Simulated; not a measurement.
# Timings for B2SiNH3: HF and r²SCAN

B2SiNH3 has 7 atoms, and is taken here as neutral and with spin multiplicity 1. A run at the r²SCAN-D4/def2-SVP level (75 basis functions) took 2.0 s, on 1 thread of an Arm Neoverse V1. Every run below took under ten seconds.

Neighbour distances: Si–N 1.62 Å, B–N 1.39 to 1.88 Å, B–B 1.60 Å, B–H 1.17 to 1.18 Å. Single points, run with an electronic-structure code. Hardware for each run: 1 thread of an Arm Neoverse V1.

| Method | Basis | Energy (hartree) | Wall time | Notes |
| --- | --- | --- | --- | --- |
| r²SCAN-D4 | def2-SVP (75 functions) | −395.43371 | 2.0 s | no search from other starts |
| HF | STO-3G (27 functions) | −389.78680 | 0.14 s |  |

No cost ratio is given, since the runs differ in settings.

The r²SCAN-D4/def2-SVP run was launched with `dft run input.yaml --threads 1 --pin off --max-ram 2610MiB --events-out events.jsonl --progress --plain --runs-dir runs`.

Each time is the wall time of a single run on a shared host, where other jobs can slow it. The program was a development build of December 2026, and later builds may differ in speed. Unless noted, its times include a search for a lower state from other starts. Results belong to these settings; their convergence is not shown here.
